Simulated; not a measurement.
# BPH at 11 levels of theory: results, times and hardware

BPH has 3 atoms, and is taken here with a charge of +1 and with spin multiplicity 5, which need not be its ground state. A run at the CCSD(T)/def2-QZVPP level (157 basis functions) needed 10 s, on 4 threads of an Arm Neoverse V1. Every run below took under a minute.

Neighbour distances: B–P 1.86 Å, P–H 1.44 Å. Single points, run with an electronic-structure code. Settings: unrestricted.

| Method | Basis | Energy (hartree) | Correlation energy (hartree) | Wall time | Hardware | Notes |
| --- | --- | --- | --- | --- | --- | --- |
| PBE | cc-pVDZ (37 functions) | −365.99355 | – | 0.97 s | 1 thread, AMD EPYC 7R13 (Zen 3) |  |
| r²SCAN | cc-pVDZ (37 functions) | −366.16161 | – | 2.1 s | 1 thread, AMD EPYC 7R13 (Zen 3) |  |
| HF | cc-pVDZ (37 functions) | −365.50323 | – | 0.40 s | 1 thread, AMD EPYC 7R13 (Zen 3) |  |
| B3LYP | cc-pVDZ (37 functions) | −366.21117 | – | 0.76 s | 1 thread, AMD EPYC 7R13 (Zen 3) |  |
| PBE0 | cc-pVDZ (37 functions) | −366.03270 | – | 0.79 s | 1 thread, AMD EPYC 7R13 (Zen 3) |  |
| ωB97M-V | cc-pVDZ (37 functions) | −366.15190 | – | 2.9 s | 1 thread, AMD EPYC 7R13 (Zen 3) |  |
| B2PLYP | cc-pVDZ (37 functions) | −366.03342 | – | 0.97 s | 1 thread, AMD EPYC 7R13 (Zen 3) | 6 frozen orbitals |
| RPA@PBE | cc-pVDZ (37 functions) | −365.72220 | −0.23765 | 1.5 s | 1 thread, AMD EPYC 7R13 (Zen 3) | 6 frozen orbitals |
| CCSD(T) | cc-pVDZ (37 functions) | −365.63476 | −0.13152 | 1.2 s | 1 thread, AMD EPYC 7R13 (Zen 3) | 6 frozen orbitals |
| CCSD(T) | def2-QZVPP (157 functions) | −365.70128 | −0.17229 | 10 s | 4 threads, Arm Neoverse V1 | 6 frozen orbitals |
| CCSDT(Q) | cc-pVDZ (37 functions) | −365.63612 | −0.13288 | 6.5 s | 1 thread, AMD EPYC 7R13 (Zen 3) | 6 frozen orbitals |
| CCSDTQ | cc-pVDZ (37 functions) | −365.63614 | −0.13291 | 18 s | 1 × NVIDIA H100 + 2 threads, AMD EPYC 7R13 (Zen 3) | 6 frozen orbitals |

No ratio to PBE/cc-pVDZ is drawn for the higher levels, because of different hardware or settings or searches for a lower state. CCSDTQ/cc-pVDZ lies 1.38 millihartree below CCSD(T)/cc-pVDZ. A busy host probably lengthened several of these runs.

The CCSD(T)/def2-QZVPP run was launched with `dft run in.yaml --threads 4 --pin off --events-out ev --progress --plain --max-ram 9574MiB`.

Times are wall-clock times, each measured once on a shared host, where other jobs can slow it. Other jobs may have used the GPU too. The program was a development build of December 2026, and later builds may differ in speed. Unless noted, its times include a search for a lower state from other starts. Results belong to these settings; their convergence is not shown here.
